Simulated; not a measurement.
# What PBE and MP2 cost for Co5

Co5 has 5 atoms, and is taken here with a charge of +1 and with spin multiplicity 11, which need not be its ground state. A run at the MP2/def2-TZVP level (225 basis functions) took 4.6 min, on 4 threads of an Arm Neoverse V1, building on an earlier run.

Neighbour distances: Co–Co 2.25 to 2.40 Å. Single points, run with an electronic-structure code. Settings: def2-TZVP (225 functions); unrestricted; no search from other starts; started from an earlier run. Hardware for each run: 4 threads of an Arm Neoverse V1.
- PBE-D4 (also forces): 53 s; energy −6912.62563 hartree
- r²SCAN-D4: 2.7 min; energy −6913.65212 hartree
- B3LYP-D4: 2.8 min; energy −6913.84978 hartree
- PBE0-D4: 3.2 min; energy −6912.48229 hartree
- MP2 (25 frozen orbitals): 4.6 min; energy −6909.30915 hartree, correlation energy −2.86378 hartree

No ratio to PBE-D4 is drawn for the higher levels, since the runs differ in settings. ⟨S²⟩ of the unrestricted determinant reaches 30.81, against 30.00 for a pure spin state.

The MP2 run was launched with `dft run in.yaml --threads 4 --pin off --events-out ev --progress --plain --max-ram 4787MiB`.

Times are wall-clock times, each measured once on a host shared with other jobs, which makes it rough. The times of the program are those of a development build of December 2026. Results belong to these settings; their convergence is not shown here.
